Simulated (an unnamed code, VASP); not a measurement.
# AlB3Sb4 at 3 levels of theory: results, times and hardware

The system is a crystal of composition AlB3Sb4. A run at the HSE06 level (8 atoms, 4×2×4 k mesh) took 2.2 min in the unnamed code, on 4 threads of an Arm Neoverse V1.

Cell: 8 atoms, space group Pmm2, edges of 3.851, 7.799 and 5.515 Å, angles of 90°, 20.71 Å³ per atom. Single points with forces, stress and bands on a path, run with the unnamed code. Settings: no spin polarisation. Hardware for each run: 4 threads of an Arm Neoverse V1.
- PBE (plane waves to 420 eV with PAW; 6×4×6 mesh; also fields on a grid): 26 s; gap 0.06 eV, pressure 1.2 GPa, largest force 0.151 eV/Å
- r²SCAN (plane waves to 500 eV with PAW; 6×4×6 mesh): 22 s; gap 0.19 eV, pressure 0.0 GPa, largest force 0.004 eV/Å
- HSE06 (plane waves to 420 eV with PAW; 4×2×4 mesh; also fields on a grid): 2.2 min; gap 0.59 eV, pressure −1.0 GPa, largest force 0.086 eV/Å

No ratio to PBE is drawn for r²SCAN or HSE06, since the runs differ in settings.

Starting cell: 8 atoms, space group Pmm2, edges of 3.866, 7.842 and 5.538 Å, angles of 90°, 20.99 Å³ per atom. Relaxation of cell and atoms, run with VASP 6.6.1. Settings: plane waves to 550 eV with PAW (Al, B, Sb); a 6×4×4 k mesh; no spin polarisation; r²SCAN. Result: relaxed volume 20.79 Å³/atom, gap 0.19 eV.

The HSE06 run was launched with `dft run input.yaml --threads 4 --pin off --max-ram 6451MiB --backend cpu --events-out ev --progress --plain --runs-dir out`.

Each time is the wall time of a single run on a host shared with other jobs, which makes it rough. The times of the unnamed code are those of a development build of December 2026. Gaps are read on the k mesh, which can miss the band edges. Results belong to these settings; their convergence is not shown here.
